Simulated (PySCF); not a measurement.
# What mPW1PW91 and PBE0 cost for C7H5NO2

C7H5NO2 (SMILES Oc1ccc2cnoc2c1) has 15 atoms, and is taken here as neutral and with spin multiplicity 1. An NMR calculation at the PBE0/pcSseg-1 level (195 basis functions) finished in 23 s in PySCF, on 1 thread of an Arm Neoverse V2.

Neighbour distances include: N–O 1.37 Å, C–O 1.34 to 1.35 Å, C–N 1.29 Å, C–C 1.37 to 1.42 Å. NMR calculations with field gradients, computed with PySCF 2.14.0 (with in-house routines). Settings: density fitting. Each one ran with 1 thread of an Arm Neoverse V2.

| Method | Basis | Mean C shielding (ppm) | Mean H shielding (ppm) | HOMO–LUMO gap (eV) | Wall time |
| --- | --- | --- | --- | --- | --- |
| PBE0 | pcSseg-1 (195 functions) | 51.0 | 24.65 | 5.69 | 23 s |
| mPW1PW91 | 6-31G-J (140 functions) | 56.1 | 26.16 | 5.78 | 16 s |

No cost ratio is given, since the runs differ in settings.

Times are wall-clock times, each measured once on a host shared with other jobs, which makes it rough. The results hold for the settings shown, and need not be converged.
